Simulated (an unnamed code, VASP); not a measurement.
What r²SCAN cost for Mg12

The system is an interface cell of composition Mg12. A relaxation of the atoms and part of the cell at the r²SCAN+rVV10 level (12 atoms, 21×21×3 k mesh) finished in 3.6 min in the unnamed code, on 4 threads of an Intel Xeon Platinum 8175M (Skylake).

Starting cell: 12 atoms, edges of 3.174, 3.174 and 30.903 Å, angles of 90°, 90° and 120°. Relaxation of the atoms and part of the cell, run with the unnamed code. Settings: plane waves to 500 eV with PAW (an earlier set); a 21×21×3 k mesh; no spin polarisation. r²SCAN+rVV10 took 3.6 min on 4 threads of an Intel Xeon Platinum 8175M (Skylake). Result: no gap.

Another structure of this composition, at the start: 12 atoms, edges of 3.196, 3.196 and 31.116 Å, angles of 90°, 90° and 120°. Relaxation of the atoms, run with VASP 6.6.1. Settings: plane waves to 520 eV with PAW (Mg); an 18×18×3 k mesh; no spin polarisation; PBE. Result: no gap.

The r²SCAN+rVV10 run was launched with:
    dft run input.yaml --threads 4 --pin off --max-ram 10240MiB --backend cpu --events-out ev --progress --plain --runs-dir out

Times are wall-clock times, each measured once on a shared host, where other jobs can slow it. The times of the unnamed code are those of a development build of December 2026. The results hold for the settings shown, and need not be converged.
